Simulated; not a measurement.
# What PBEsol and HSE06 cost for Ta7AlO19

The system is a supercell of composition Ta7AlO19 with a charge of −1 per cell. A run at the HSE06 level (27 atoms, 1×1×1 shifted k mesh) finished in 70 s, on 8 threads of an Intel Xeon Platinum 8259CL (Cascade Lake), building on an earlier run.

Cell: 27 atoms, edges of 12.505, 6.727 and 13.272 Å, angles of 68.6°, 30.1° and 81.3°, 18.07 Å³ per atom. Single points with forces, run with an electronic-structure code. Settings: a 1×1×1 shifted k mesh; spin-polarised; total moment held.

| Method | Basis | Gap (eV) | Largest force (eV/Å) | Net moment (μB) | Wall time | Hardware | Notes |
| --- | --- | --- | --- | --- | --- | --- | --- |
| PBEsol | PAW (an earlier set), 550 eV | 0.32 | 0.024 | 1.00 | 8.5 s | 8 threads, Intel Xeon Platinum 8259CL (Cascade Lake) |  |
| r²SCAN | PAW (an earlier set), 500 eV | 0.47 | 0.411 | 1.00 | 18 s | 8 threads, Intel Xeon Platinum 8259CL (Cascade Lake) |  |
| HSE06 | PAW (an earlier set), 420 eV | 0.96 | 0.613 | 1.00 | 70 s | 8 threads, Intel Xeon Platinum 8259CL (Cascade Lake) | started from an earlier run; also populations, field gradients and analysis of states |
| HSE06 | PAW (an earlier set), 420 eV | 0.96 | 0.613 | 1.00 | 34 s | 1 × NVIDIA H100 + 2 threads, AMD EPYC 7R13 (Zen 3) | started from an earlier run; also populations, field gradients and analysis of states |

No ratio to PBEsol is drawn for r²SCAN, HSE06 (CPU) or HSE06 (GPU), since the runs differ in hardware or settings. At one k point in this cell, the results of HSE06 (CPU) and HSE06 (GPU) may be off.

The HSE06 (CPU) run was launched with `dft run input.yaml --threads 8 --pin off --max-ram 19783MiB --backend cpu --events-out ev --progress --plain --runs-dir out`.

Each time is the wall time of a single run on a shared host, where other jobs can slow it. Other jobs may have used the GPU too. The program was a development build of December 2026, and later builds may differ in speed. With spin, its times can include a search for a lower state. Gaps lie between the cell's highest filled and lowest empty level on the k mesh. The 1×1×1 mesh is coarse, and a denser one would cost more. The results hold for the settings shown, and need not be converged.
